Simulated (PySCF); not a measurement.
# How long does PBE0 take for C4H8B?

C4H8B (SMILES [BH3-]C=CC=C) has 13 atoms, and is taken here with a charge of −1 and with spin multiplicity 1. An NMR calculation at the PBE0/pcSseg-1 level (125 basis functions) needed 7.2 s in PySCF, on 1 thread of an Arm Neoverse V1. Every run below took under ten seconds.

Neighbour distances: C–C 1.35 to 1.45 Å, B–C 1.60 Å, C–H 1.09 to 1.11 Å, B–H 1.25 Å. NMR calculation, computed with PySCF 2.14.0 (with in-house routines). Settings: pcSseg-1 (125 functions); density fitting. PBE0 took 7.2 s on 1 thread of an Arm Neoverse V1. Result: mean C shielding 39.1 ppm, mean H shielding 27.32 ppm, HOMO–LUMO gap 5.18 eV.

The geometry is the same as above. Single point, computed with PySCF 2.14.0 (with in-house routines). Settings: ma-def2-SVP (130 functions); density fitting; continuum solvent, dichloromethane. ωB97X-D3(BJ) took 4.3 s on 1 thread of an Arm Neoverse V1. Result: energy −182.13219 hartree, HOMO–LUMO gap 9.41 eV.

Each time is the wall time of a single run on a host shared with other jobs, which makes it rough. The results hold for the settings shown, and need not be converged.
